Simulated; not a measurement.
# C3H2ClN3: results and run times by method

C3H2ClN3 (SMILES Clc1ncncn1) has 9 atoms, and is taken here as neutral and with spin multiplicity 1. A run at the CCSD(T)/def2-SVP level (112 basis functions) needed 15 s, on 2 threads of an AMD EPYC 7R43 (Zen 3). Every run below took under a minute.

Neighbour distances: C–Cl 1.73 Å, C–N 1.33 Å, C–H 1.10 Å. Single points, run with an electronic-structure code. Each run used 2 threads of an AMD EPYC 7R43 (Zen 3).

| Method | Basis | Energy (hartree) | Correlation energy (hartree) | Wall time | Notes |
| --- | --- | --- | --- | --- | --- |
| MP2 | def2-TZVPP (256 functions) | −738.94773 | −1.22388 | 8.4 s | 11 frozen orbitals |
| CCSD(T) | def2-SVP (112 functions) | −738.29653 | −1.05258 | 15 s | 11 frozen orbitals |

No ratio is drawn from the two times, since the runs differ in settings.

Another geometry was used too. Neighbour distances: C–Cl 1.69 Å, C–N 1.32 Å, C–H 1.08 Å. Single point, run with an electronic-structure code. Settings: def2-SVP (112 functions); no search from other starts. r²SCAN-D4 took 2.2 s on 2 threads of an AMD EPYC 7R43 (Zen 3). Result: energy −739.43224 hartree.

The CCSD(T)/def2-SVP run was launched with `dft run input.yaml --threads 2 --pin off --max-ram 4350MiB --events-out events.jsonl --progress --plain --runs-dir runs`.

Times are wall-clock times, each measured once on a shared host, where other jobs can slow it. The times of the program are those of a development build of December 2026. Unless noted, its times include a search for a lower state from other starts. Results belong to these settings; their convergence is not shown here.
